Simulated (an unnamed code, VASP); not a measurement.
# The cost of calculations on V14

The system is an interface cell of composition V14. A relaxation of the atoms and part of the cell at the r²SCAN level (14 atoms, 12×6×6 k mesh) needed 67 min in the unnamed code, on 4 threads of an Intel Xeon at 2.5 GHz (Skylake/Cascade Lake).

Starting cell: 14 atoms, edges of 2.984, 6.673 and 11.162 Å, angles of 90°. Relaxation of the atoms and part of the cell, computed with the unnamed code. Further output: fields on a grid. Settings: plane waves to 500 eV with PAW (an earlier set); a 12×6×6 k mesh; no spin polarisation. r²SCAN took 67 min on 4 threads of an Intel Xeon at 2.5 GHz (Skylake/Cascade Lake). Result: no gap.

Another structure of this composition: 14 atoms, edges of 4.239, 4.970 and 10.712 Å, angles of 90°. Single point with forces, stress and fields on a grid, computed with VASP 6.6.1. Settings: plane waves to 400 eV with PAW (V_sv); an 8×8×6 k mesh; no spin polarisation; PBE, with 1 MPI rank on an AMD EPYC (Zen 5). Result: no gap, largest force 1.032 eV/Å.

The forces show that the atoms are well away from equilibrium.

The r²SCAN run was launched with `dft run input.yaml --threads 4 --pin off --max-ram 12288MiB --backend cpu --events-out ev --progress --plain --runs-dir out`.

Times are wall-clock times, each measured once on a shared host, where other jobs can slow it. The times of the unnamed code are those of a development build of December 2026. Results belong to these settings; their convergence is not shown here.
